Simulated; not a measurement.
# What PBE and r²SCAN cost for Fe2Co

The system is a crystal of composition Fe2Co. A run at the r²SCAN level (3 atoms, 12×12×18 k mesh) finished in 2.3 min, on 1 thread of an Intel Xeon 6975P-C (Granite Rapids). Every run below took under five minutes.

Cell: 3 atoms, space group P-3m1, edges of 4.020, 4.020 and 2.476 Å, angles of 90°, 90° and 120°, 11.55 Å³ per atom. Single points with forces, stress, bands on a path, DOS, Bader charges, populations and fields on a grid, computed with an electronic-structure code. Settings: a 12×12×18 k mesh; spin-polarised. Each run used 1 thread of an Intel Xeon 6975P-C (Granite Rapids).

| Method | Basis | Gap (eV) | Pressure (GPa) | Largest force (eV/Å) | Net moment (μB) | Wall time | Notes |
| --- | --- | --- | --- | --- | --- | --- | --- |
| PBE | PAW, 420 eV | none | 0.0 | 0.000 | 6.94 | 55 s | started from an earlier run |
| r²SCAN | PAW, 500 eV | none | −1.7 | 0.155 | 7.34 | 2.3 min |  |

No cost ratio is given, since the runs differ in settings.

The r²SCAN run was launched with `dft run input.yaml --threads 1 --pin off --max-ram 2560MiB --backend cpu --events-out ev --progress --plain --runs-dir out`.

Each time is the wall time of a single run on a host shared with other jobs, which makes it rough. The times of the program are those of a development build of December 2026. With spin, its times can include a search for a lower state. Some runs may not have reached the lowest state. Results belong to these settings; their convergence is not shown here.
